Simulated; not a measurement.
How long does CCSD(T) take for C3H5NO?

C3H5NO (SMILES NCC=C=O) has 10 atoms, and is taken here as neutral and with spin multiplicity 1. A run at the CCSD(T)/def2-TZVPP level (225 basis functions) needed 3.1 min, on 2 threads of an Arm Neoverse V2. Every run below took under five minutes.

Neighbour distances include: C–O 1.16 Å, C–N 1.46 Å, C–C 1.31 to 1.50 Å, N–H 1.01 Å. Single points, computed with an electronic-structure code. Each run used 2 threads of an Arm Neoverse V2.

Method      Basis                       Energy (hartree)  Correlation energy (hartree)  HOMO–LUMO gap (eV)  Dipole (D)  Wall time  Notes
BLYP-D4     def2-TZVPP (225 functions)  −247.30236        –                             3.58                –           2.7 s
revPBE-D4   def2-TZVPP (225 functions)  −247.31526        –                             3.61                –           2.9 s
B97M-V      def2-TZVPP (225 functions)  −247.33333        –                             4.26                –           12 s
r²SCAN-D4   def2-TZVPP (225 functions)  −247.22551        –                             4.08                2.70        6.5 s      also forces
HSE06-D4    def2-TZVPP (225 functions)  −247.06772        –                             5.17                –           3.8 s
PBE0-D4     def2-TZVPP (225 functions)  −247.08085        –                             5.96                –           3.5 s
r²SCAN0-D4  def2-TZVPP (225 functions)  −247.18976        –                             6.27                –           6.0 s
B2PLYP      def2-TZVPP (225 functions)  −247.16642        –                             –                   –           7.5 s      5 frozen orbitals
MP2         def2-QZVPP (435 functions)  −246.87822        −0.98244                      –                   –           33 s       5 frozen orbitals
RPA@PBE     def2-TZVPP (225 functions)  −247.28277        −1.45165                      –                   –           9.0 s      5 frozen orbitals
CCSD(T)     def2-TZVPP (225 functions)  −246.86728        −0.98278                      –                   –           3.1 min    5 frozen orbitals

With matching settings and hardware, B2PLYP/def2-TZVPP took about 2.8 times as long as BLYP-D4/def2-TZVPP, RPA@PBE/def2-TZVPP about 3.4 times and CCSD(T)/def2-TZVPP about 69 times. No ratio to BLYP-D4/def2-TZVPP is drawn for r²SCAN-D4/def2-TZVPP or MP2/def2-QZVPP, since the runs differ in settings.

The CCSD(T)/def2-TZVPP run was launched with:
    dft run in.yaml --threads 2 --pin off --events-out ev --progress --plain --max-ram 4352MiB

Times are wall-clock times, each measured once on a host shared with other jobs, which makes it rough. The times of the program are those of a development build of December 2026. Unless noted, its times include a search for a lower state from other starts. Results belong to these settings; their convergence is not shown here.
